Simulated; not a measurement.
# CH6BSi: results and run times by method

CH6BSi (SMILES [BH3-][SiH]=C) has 9 atoms, and is taken here with a charge of −1 and with spin multiplicity 1. A run at the r²SCAN-D4/def2-SVPD level (112 basis functions) finished in 1.4 s, on 2 threads of an Arm Neoverse V2.

Neighbour distances include: Si–C 1.77 Å, B–Si 1.96 Å, Si–H 1.53 Å, C–H 1.08 Å. Single points, run with an electronic-structure code. Each one ran with 2 threads of an Arm Neoverse V2.

| Method | Basis | Energy (hartree) | Wall time | Notes |
| --- | --- | --- | --- | --- |
| r²SCAN-D4 | def2-SVPD (112 functions) | −355.83570 | 1.4 s | no search from other starts |
| HF | STO-3G (25 functions) | −350.66424 | 0.08 s |  |

No cost ratio is given, since the runs differ in settings.

The r²SCAN-D4/def2-SVPD run was launched with `dft run input.yaml --threads 2 --pin off --max-ram 4350MiB --events-out events.jsonl --progress --plain --runs-dir runs`.

Times are wall-clock times, each measured once on a shared host, where other jobs can slow it. The program was a development build of December 2026, and later builds may differ in speed. Unless noted, its times include a search for a lower state from other starts. Results belong to these settings; their convergence is not shown here.
